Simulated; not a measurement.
# CH5AlGeSi: results and run times by method

CH5AlGeSi has 9 atoms, and is taken here as neutral and with spin multiplicity 1. A run at the r²SCAN-D4/def2-SVP level (107 basis functions) took 5.1 s, on 2 threads of an Intel Xeon at 2.5 GHz (Skylake/Cascade Lake). Every run below took under ten seconds.

Neighbour distances include: Ge–Si 2.60 Å, Al–Ge 2.60 Å, Ge–C 2.03 Å, Al–Si 2.49 Å. Single points, computed with an electronic-structure code. Hardware for each run: 2 threads of an Intel Xeon at 2.5 GHz (Skylake/Cascade Lake).

| Method | Basis | Energy (hartree) | Wall time | Notes |
| --- | --- | --- | --- | --- |
| r²SCAN-D4 | def2-SVP (107 functions) | −2649.40575 | 5.1 s | no search from other starts |
| HF | STO-3G (46 functions) | −2616.51979 | 1.2 s |  |

No cost ratio is given, since the runs differ in settings.

The r²SCAN-D4/def2-SVP run was launched with `dft run input.yaml --threads 2 --pin off --max-ram 4350MiB --events-out events.jsonl --progress --plain --runs-dir runs`.

Each time is the wall time of a single run on a shared host, where other jobs can slow it. The program was a development build of December 2026, and later builds may differ in speed. Unless noted, its times include a search for a lower state from other starts. Results belong to these settings; their convergence is not shown here.
